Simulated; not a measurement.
# C11H12Ru at 6 levels of theory: results, times and hardware

C11H12Ru has 24 atoms, and is taken here with a charge of +1 and with spin multiplicity 2. A run at the B3LYP-D4/def2-TZVP level (453 basis functions) took 5.5 s, on one NVIDIA H100 GPU and 2 threads of an AMD EPYC 7R13 (Zen 3), building on an earlier run. Every run below took under ten seconds.

Neighbour distances: Ru–C 2.16 to 2.21 Å, C–C 1.43 to 1.52 Å, C–H 1.10 to 1.12 Å. Single points, run with an electronic-structure code. Settings: def2-TZVP (453 functions); unrestricted; no search from other starts; density fitting; core potential. Hardware for each run: one NVIDIA H100 GPU and 2 threads of an AMD EPYC 7R13 (Zen 3).

| Method | Energy (hartree) | Wall time | Notes |
| --- | --- | --- | --- |
| BLYP-D4 | −521.05327 | 5.5 s | started from an earlier run |
| PBE-D4 | −520.74371 | 4.1 s | started from an earlier run |
| r²SCAN-D4 | −521.04538 | 6.0 s | started from an earlier run |
| B3LYP-D4 | −521.29355 | 5.5 s | started from an earlier run |
| LC-ωPBE | −520.94099 | 6.0 s | started from an earlier run |
| PBE0-D4 | −520.73724 | 6.5 s |  |

No ratio to PBE-D4 is drawn for the higher levels, because of different settings or a start from an earlier run.

The B3LYP-D4 run was launched with `dft run in.yaml --threads 2 --pin off --events-out ev --progress --plain --max-ram 22528MiB --backend cuda --devices 0, --max-vram 18GiB`.

Times are wall-clock times, each measured once on a shared host, where other jobs can slow it. Other jobs may have used the GPU too. The times of the program are those of a development build of December 2026. The results hold for the settings shown, and need not be converged.
